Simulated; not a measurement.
# What LDA and r²SCAN cost for In16BiP15

The system is a periodic cell of composition In16BiP15. A relaxation of cell and atoms at the r²SCAN level (32 atoms, 3×3×3 shifted k mesh) needed 3.2 min, on 8 threads of an Intel Xeon Platinum 8259CL (Cascade Lake). Every run below took under five minutes.

Starting cell: 32 atoms, space group I-43m, edges of 10.184 Å, angles of 109.5°, 25.41 Å³ per atom. Relaxations of cell and atoms, run with an electronic-structure code. Settings: a 3×3×3 shifted k mesh; no spin polarisation.

| Method | Basis | Relaxed volume (Å³/atom) | Gap (eV) | Wall time | Hardware |
| --- | --- | --- | --- | --- | --- |
| LDA | PAW, 420 eV | 25.34 | 1.36 | 2.0 min | 8 threads, Arm Neoverse N1 |
| r²SCAN | PAW, 500 eV | 26.41 | 1.75 | 3.2 min | 8 threads, Intel Xeon Platinum 8259CL (Cascade Lake) |

No cost ratio is given, since the runs differ in hardware and settings.

The r²SCAN run was launched with `dft run input.yaml --threads 8 --pin off --max-ram 14336MiB --backend cpu --events-out ev --progress --plain --runs-dir out`.

Each time is the wall time of a single run on a shared host, where other jobs can slow it. The program was a development build of December 2026, and later builds may differ in speed. Gaps are read on the k mesh, which can miss the band edges. The results hold for the settings shown, and need not be converged.
